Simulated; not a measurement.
# What r²SCAN and CCSD(T) cost for C5H3NO3

C5H3NO3 (SMILES N#CC1C=COC(=O)O1) has 12 atoms, and is taken here as neutral and with spin multiplicity 1. A run at the CCSD(T)/def2-SVP level (141 basis functions) finished in 64 s, on 4 threads of an Arm Neoverse N1. Every run below took under five minutes.

Neighbour distances: C–O 1.19 to 1.43 Å, C–N 1.16 Å, C–C 1.33 to 1.50 Å, C–H 1.09 to 1.10 Å. Single points, run with an electronic-structure code. Hardware for each run: 4 threads of an Arm Neoverse N1.

| Method | Basis | Energy (hartree) | Correlation energy (hartree) | HOMO–LUMO gap (eV) | Dipole (D) | Wall time | Notes |
| --- | --- | --- | --- | --- | --- | --- | --- |
| PBE0 | def2-SVPD (213 functions) | −471.86613 | – | 6.86 | 5.49 | 10 s | also forces |
| MP2 | def2-TZVPP (321 functions) | −471.90967 | −1.63426 | – | – | 17 s | 9 frozen orbitals |
| CCSD(T) | def2-SVP (141 functions) | −471.12497 | −1.40296 | – | – | 64 s | 9 frozen orbitals |

No ratio to PBE0/def2-SVPD is drawn for MP2/def2-TZVPP or CCSD(T)/def2-SVP, since the runs differ in settings.

Another geometry was used too. Neighbour distances: C–O 1.19 to 1.43 Å, C–N 1.14 Å, C–C 1.32 to 1.50 Å, C–H 1.07 to 1.10 Å. Single point, run with an electronic-structure code. Settings: def2-SVP (141 functions); no search from other starts. r²SCAN-D4 took 3.6 s on 4 threads of an Arm Neoverse N1. Result: energy −472.10814 hartree.

The CCSD(T)/def2-SVP run was launched with `dft run input.yaml --threads 4 --pin off --max-ram 7830MiB --events-out events.jsonl --progress --plain --runs-dir runs`.

Times are wall-clock times, each measured once on a shared host, where other jobs can slow it. The program was a development build of December 2026, and later builds may differ in speed. Unless noted, its times include a search for a lower state from other starts. The results hold for the settings shown, and need not be converged.
